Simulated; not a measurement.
# The cost of calculations on C2H5N

C2H5N (SMILES [CH2-][CH]N) has 8 atoms, and is taken here with a charge of −1 and with spin multiplicity 2. A run at the CCSD(T)/def2-SVPD level (100 basis functions) took 34 s, on 2 threads of an Intel Xeon at 2.5 GHz (Skylake/Cascade Lake). Every run below took under a minute.

Neighbour distances: C–N 1.45 Å, C–C 1.42 Å, N–H 1.02 to 1.04 Å, C–H 1.10 Å. Single points, run with an electronic-structure code. Settings: unrestricted. Each run used 2 threads of an Intel Xeon at 2.5 GHz (Skylake/Cascade Lake).
- MP2 (def2-TZVPPD, 196 functions; 3 frozen orbitals): 35 s; energy −133.59359 hartree, correlation energy −0.57308 hartree
- CCSD(T) (def2-SVPD, 100 functions; 3 frozen orbitals): 34 s; energy −133.40982 hartree, correlation energy −0.53766 hartree

No ratio is drawn from the two times, since the runs differ in settings.

Another geometry was used too. Neighbour distances: C–N 1.48 Å, C–C 1.44 Å, N–H 1.02 to 1.04 Å, C–H 1.10 Å. Single point, computed with an electronic-structure code. Settings: def2-SVPD (100 functions); unrestricted; no search from other starts. r²SCAN-D4 took 8.1 s on 2 threads of an Intel Xeon at 2.5 GHz (Skylake/Cascade Lake). Result: energy −133.69328 hartree.

The CCSD(T)/def2-SVPD run was launched with `dft run input.yaml --threads 2 --pin off --max-ram 4350MiB --events-out events.jsonl --progress --plain --runs-dir runs`.

Times are wall-clock times, each measured once on a shared host, where other jobs can slow it. The program was a development build of December 2026, and later builds may differ in speed. Unless noted, its times include a search for a lower state from other starts. The results hold for the settings shown, and need not be converged.
